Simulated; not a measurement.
# C6H8O at 3 levels of theory: results, times and hardware

C6H8O (SMILES C=CC1CC1C=O) has 15 atoms, and is taken here as neutral and with spin multiplicity 1. A run at the CCSD(T)/def2-SVP level (138 basis functions) finished in 52 s, on 2 threads of an Intel Xeon Platinum 8375C (Ice Lake).

Neighbour distances: C–O 1.21 Å, C–C 1.34 to 1.55 Å, C–H 1.09 to 1.12 Å. Single points, run with an electronic-structure code. Each run used 2 threads of an Intel Xeon Platinum 8375C (Ice Lake).
- MP2 (def2-TZVPP, 329 functions; 7 frozen orbitals): 29 s; energy −307.98986 hartree, correlation energy −1.20512 hartree
- CCSD(T) (def2-SVP, 138 functions; 7 frozen orbitals): 52 s; energy −307.52198 hartree, correlation energy −1.08076 hartree

No cost ratio is given, since the runs differ in settings.

Another geometry was used too. Neighbour distances: C–O 1.20 Å, C–C 1.32 to 1.54 Å, C–H 1.08 to 1.11 Å. Single point, computed with an electronic-structure code. Settings: def2-SVP (138 functions); no search from other starts. r²SCAN-D4 took 4.2 s on 2 threads of an Intel Xeon Platinum 8375C (Ice Lake). Result: energy −308.20844 hartree, HOMO–LUMO gap 4.26 eV.

The CCSD(T)/def2-SVP run was launched with `dft run input.yaml --threads 2 --pin off --max-ram 5220MiB --events-out events.jsonl --progress --plain --runs-dir runs`.

Each time is the wall time of a single run on a shared host, where other jobs can slow it. The program was a development build of December 2026, and later builds may differ in speed. Unless noted, its times include a search for a lower state from other starts. Results belong to these settings; their convergence is not shown here.
